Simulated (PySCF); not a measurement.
# Timings for C3H6AlN: B97-2 and B3LYP

C3H6AlN (SMILES C1#[N+][AlH2-][CH2]C1) has 11 atoms, and is taken here as neutral and with spin multiplicity 1. A run at the B3LYP/def2-TZVP level (197 basis functions) needed 9.3 s in PySCF, on 1 thread of an Arm Neoverse V1. Every run below took under ten seconds.

Neighbour distances include: Al–N 2.37 Å, Al–C 2.04 Å, C–N 1.17 Å, C–C 1.46 to 1.56 Å. NMR calculation with field gradients, computed with PySCF 2.14.0 (with in-house routines). Settings: pcSseg-1 (122 functions); density fitting. B97-2 took 9.4 s on 1 thread of an Arm Neoverse V1. Result: mean C shielding 133.7 ppm, mean H shielding 28.80 ppm, HOMO–LUMO gap 6.55 eV.

The geometry is the same as above. Single point, run with PySCF 2.14.0 (with in-house routines). Settings: def2-TZVP (197 functions); density fitting. B3LYP took 9.3 s on 1 thread of an Arm Neoverse V1. Result: energy −415.17357 hartree, HOMO–LUMO gap 6.33 eV, dipole 4.13 D.

Each time is the wall time of a single run on a shared host, where other jobs can slow it. The results hold for the settings shown, and need not be converged.
